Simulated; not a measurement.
# How long does r²SCAN take for P2SeS?

P2SeS (SMILES P#[Se]P=S) has 4 atoms, and is taken here as neutral and with spin multiplicity 1. A run at the r²SCAN-D4/def2-SVP level (86 basis functions) took 3.9 s, on 2 threads of an Intel Xeon at 2.5 GHz (Skylake/Cascade Lake). Every run below took under ten seconds.

Neighbour distances: P–Se 2.09 to 2.38 Å, P–S 1.93 Å. Single points, computed with an electronic-structure code. Each run used 2 threads of an Intel Xeon at 2.5 GHz (Skylake/Cascade Lake).

| Method | Basis | Energy (hartree) | Wall time | Notes |
| --- | --- | --- | --- | --- |
| r²SCAN-D4 | def2-SVP (86 functions) | −3481.70840 | 3.9 s | no search from other starts |
| HF | STO-3G (45 functions) | −3440.47010 | 1.6 s |  |

No cost ratio is given, since the runs differ in settings.

The r²SCAN-D4/def2-SVP run was launched with `dft run input.yaml --threads 2 --pin off --max-ram 4350MiB --events-out events.jsonl --progress --plain --runs-dir runs`.

Each time is the wall time of a single run on a host shared with other jobs, which makes it rough. The program was a development build of December 2026, and later builds may differ in speed. Unless noted, its times include a search for a lower state from other starts. The results hold for the settings shown, and need not be converged.
